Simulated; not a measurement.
What BLYP and CCSD(T) cost for C6H18FN3Sn

C6H18FN3Sn (SMILES C[N](C)[Sn]([F])([N](C)C)[N](C)C) has 29 atoms, and is taken here as neutral and with spin multiplicity 1. A run at the CCSD(T)/def2-TZVPP level (612 basis functions) took 1.7 min, on one NVIDIA H100 GPU and 11 threads of an AMD EPYC 7R13 (Zen 3). Every run below took under five minutes.

Neighbour distances: Sn–F 1.93 Å, Sn–N 1.99 to 2.00 Å, C–N 1.44 Å, C–H 1.09 to 1.10 Å. Single points, computed with an electronic-structure code. Settings: core potential. Each run used one NVIDIA H100 GPU and 11 threads of an AMD EPYC 7R13 (Zen 3).

Method     Basis                        Energy (hartree)  Correlation energy (hartree)  HOMO–LUMO gap (eV)  Dipole (D)  Wall time  Notes
BLYP-D4    def2-TZVPP (612 functions)   −717.87555        –                             3.33                –           2.6 s
revPBE-D4  def2-TZVPP (612 functions)   −718.03849        –                             3.45                –           2.7 s
B97M-V     def2-TZVPP (612 functions)   −718.02864        –                             3.90                –           3.2 s
r²SCAN-D4  def2-TZVPP (612 functions)   −717.88906        –                             3.84                2.56        3.2 s      also forces
BHLYP-D4   def2-TZVPP (612 functions)   −717.75350        –                             8.02                –           2.7 s
HSE06-D4   def2-TZVPP (612 functions)   −717.49928        –                             4.93                –           3.0 s
PBE0-D4    def2-TZVPP (612 functions)   −717.53010        –                             5.71                –           2.3 s
PBE-QIDH   def2-TZVPP (612 functions)   −717.25249        –                             –                   –           4.0 s      14 frozen orbitals
MP2        def2-QZVPP (1192 functions)  −716.67341        −2.62435                      –                   –           6.5 s      14 frozen orbitals
RPA@PBE    def2-TZVPP (612 functions)   −717.50748        −3.62159                      –                   –           4.5 s      14 frozen orbitals
CCSD(T)    def2-TZVPP (612 functions)   −716.45975        −2.43815                      –                   –           1.7 min    14 frozen orbitals

No ratio to BLYP-D4/def2-TZVPP is drawn for the higher levels, because of different settings or a GPU on a shared host.

The CCSD(T)/def2-TZVPP run was launched with:
    dft run in.yaml --threads 11 --pin off --events-out ev --progress --plain --max-ram 166912MiB --backend cuda --devices 0, --max-vram 75GiB

Each time is the wall time of a single run on a shared host, where other jobs can slow it. The times of the program are those of a development build of December 2026. Unless noted, its times include a search for a lower state from other starts. The results hold for the settings shown, and need not be converged.
